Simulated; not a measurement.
# Timings for SnGeH4ClF: LDA, CCSD(T) and more

SnGeH4ClF (SMILES [F][SnH]([Cl])[GeH3]) has 8 atoms, and is taken here as neutral and with spin multiplicity 1. A run at the CCSD(T)/def2-TZVPP level (227 basis functions) finished in 3.7 min, on 4 threads of an Arm Neoverse V1. Every run below took under five minutes.

Neighbour distances include: Sn–Ge 2.60 Å, Sn–Cl 2.33 Å, Sn–F 1.92 Å, Sn–H 1.70 Å. Single points, run with an electronic-structure code. Settings: core potential. Each one ran with 4 threads of an Arm Neoverse V1.

| Method | Basis | Energy (hartree) | Correlation energy (hartree) | HOMO–LUMO gap (eV) | Dipole (D) | Wall time | Notes |
| --- | --- | --- | --- | --- | --- | --- | --- |
| LDA | def2-TZVPP (227 functions) | −2848.24030 | – | 4.83 | – | 1.2 s |  |
| BLYP-D4 | def2-TZVPP (227 functions) | −2853.89008 | – | 4.87 | – | 2.1 s |  |
| B97M-V | def2-TZVPP (227 functions) | −2853.35576 | – | 5.68 | – | 8.5 s |  |
| r²SCAN-D4 | def2-TZVPP (227 functions) | −2853.89577 | – | 5.56 | 3.70 | 5.5 s | also forces |
| CAM-B3LYP-D4 | def2-TZVPP (227 functions) | −2853.99408 | – | 9.28 | – | 4.3 s |  |
| HSE06-D4 | def2-TZVPP (227 functions) | −2853.37907 | – | 6.33 | – | 4.1 s |  |
| PBE0-D4 | def2-TZVPP (227 functions) | −2853.39269 | – | 7.09 | – | 3.7 s |  |
| B2PLYP | def2-TZVPP (227 functions) | −2853.12801 | – | – | – | 6.0 s | 19 frozen orbitals |
| MP2 | def2-QZVPP (418 functions) | −2851.73745 | −1.54680 | – | – | 20 s | 19 frozen orbitals |
| RPA@PBE | def2-TZVPP (227 functions) | −2851.62472 | −1.57735 | – | – | 6.0 s | 19 frozen orbitals |
| CCSD(T) | def2-TZVPP (227 functions) | −2851.21173 | −1.08420 | – | – | 3.7 min | 19 frozen orbitals |

On like hardware and at like settings, B2PLYP/def2-TZVPP took about 4.8 times as long as LDA/def2-TZVPP, RPA@PBE/def2-TZVPP about 4.8 times and CCSD(T)/def2-TZVPP about 180 times. No ratio to LDA/def2-TZVPP is drawn for r²SCAN-D4/def2-TZVPP or MP2/def2-QZVPP, since the runs differ in settings.

The CCSD(T)/def2-TZVPP run was launched with `dft run in.yaml --threads 4 --pin off --events-out ev --progress --plain --max-ram 10444MiB`.

Each time is the wall time of a single run on a host shared with other jobs, which makes it rough. The program was a development build of December 2026, and later builds may differ in speed. Unless noted, its times include a search for a lower state from other starts. The results hold for the settings shown, and need not be converged.
